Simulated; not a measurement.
# GaAlH3Br at 2 levels of theory: results, times and hardware

GaAlH3Br has 6 atoms, and is taken here as neutral and with spin multiplicity 1. A run at the r²SCAN-D4/def2-SVP level (97 basis functions) needed 1.4 s, on 2 threads of an Arm Neoverse V2. Every run below took under ten seconds.

Neighbour distances: Ga–Br 2.68 Å, Al–Br 2.53 Å, Ga–Al 2.65 Å. No bond of normal length joins GaAlBr, H, H and H, which come within 0.87 Å. Single points, run with an electronic-structure code. Each one ran with 2 threads of an Arm Neoverse V2.

| Method | Basis | Energy (hartree) | Wall time | Notes |
| --- | --- | --- | --- | --- |
| r²SCAN-D4 | def2-SVP (97 functions) | −4742.52706 | 1.4 s | no search from other starts |
| HF | STO-3G (48 functions) | −4686.12312 | 1.4 s |  |

No cost ratio is given, since the runs differ in settings.

The r²SCAN-D4/def2-SVP run was launched with `dft run input.yaml --threads 2 --pin off --max-ram 4350MiB --events-out events.jsonl --progress --plain --runs-dir runs`.

Times are wall-clock times, each measured once on a shared host, where other jobs can slow it. The times of the program are those of a development build of December 2026. Unless noted, its times include a search for a lower state from other starts. Results belong to these settings; their convergence is not shown here.
